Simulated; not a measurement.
# The cost of calculations on Zn32PS31

The system is a supercell of composition Zn32PS31. A run at the HSE06 level (64 atoms, 1×1×1 shifted k mesh) needed 71 s, on one NVIDIA GB300 GPU and 8 threads of an Arm Neoverse V2. Every run below took under five minutes.

Cell: 64 atoms, edges of 10.713 Å, angles of 90°, 19.21 Å³ per atom. Single points with forces, populations and analysis of states, computed with an electronic-structure code. Settings: a 1×1×1 shifted k mesh; spin-polarised; symmetry off.
- LDA (plane waves to 420 eV with PAW): 9.1 s on one NVIDIA H100 GPU and 2 threads of an AMD EPYC 7R13 (Zen 3); gap 0.07 eV, largest force 0.033 eV/Å, net moment 1.00 μB
- PBE (plane waves to 420 eV with PAW): 11 s on one NVIDIA H100 GPU and 2 threads of an AMD EPYC 7R13 (Zen 3); gap 0.12 eV, largest force 0.020 eV/Å, net moment 1.00 μB
- r²SCAN (plane waves to 500 eV with PAW): 20 s on one NVIDIA H100 GPU and 2 threads of an AMD EPYC 7R13 (Zen 3); gap 0.26 eV, largest force 0.155 eV/Å, net moment 1.00 μB
- HSE06 (plane waves to 420 eV with PAW): 71 s on one NVIDIA GB300 GPU and 8 threads of an Arm Neoverse V2; largest force 0.467 eV/Å
- PBE0 (plane waves to 420 eV with PAW): 2.3 min on one NVIDIA H100 GPU and 2 threads of an AMD EPYC 7R13 (Zen 3); largest force 0.505 eV/Å

No ratio to PBE is drawn for r²SCAN, HSE06 or PBE0, because of different hardware or settings or searches for a lower state. At one k point in this cell, the results of HSE06 and PBE0 may be off.

The HSE06 run was launched with `dft run in.yaml --threads 8 --pin off --max-ram 118750MiB --runs-dir r --events-out ev --progress --plain --backend cuda --devices 0,`.

Each time is the wall time of a single run on a shared host, where other jobs can slow it. Other jobs may have used the GPU too. The times of the program are those of a development build of December 2026. With spin, its times can include a search for a lower state. Gaps lie between the cell's highest filled and lowest empty level on the k mesh. Results belong to these settings; their convergence is not shown here.
